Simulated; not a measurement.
# Timings for C15H14S5: PBE and PBE0

C15H14S5 (SMILES Cc1cc(-c2sc(-c3sc(S)cc3C)cc2C)sc1S) has 34 atoms, and is taken here as neutral and with spin multiplicity 3, which need not be its ground state. A run at the PBE0-D4/def2-TZVP level (734 basis functions) needed 15 s, on one NVIDIA H100 GPU and 2 threads of an AMD EPYC 7R13 (Zen 3).

Neighbour distances: C–S 1.74 to 1.76 Å, C–C 1.38 to 1.50 Å, S–H 1.36 Å, C–H 1.09 to 1.10 Å. Single points, run with an electronic-structure code. Settings: def2-TZVP (734 functions); unrestricted; no search from other starts; density fitting. Each one ran with one NVIDIA H100 GPU and 2 threads of an AMD EPYC 7R13 (Zen 3).
- PBE-D4 (started from an earlier run): 8.5 s; energy −2569.65335 hartree
- PBE0-D4: 15 s; energy −2569.84601 hartree

No cost ratio is given, since the runs differ in settings.

The PBE0-D4 run was launched with `dft run in.yaml --threads 2 --pin off --events-out ev --progress --plain --max-ram 32768MiB --backend cuda --devices 0, --max-vram 18GiB`.

Times are wall-clock times, each measured once on a shared host, where other jobs can slow it. Other jobs may have used the GPU too. The times of the program are those of a development build of December 2026. The results hold for the settings shown, and need not be converged.
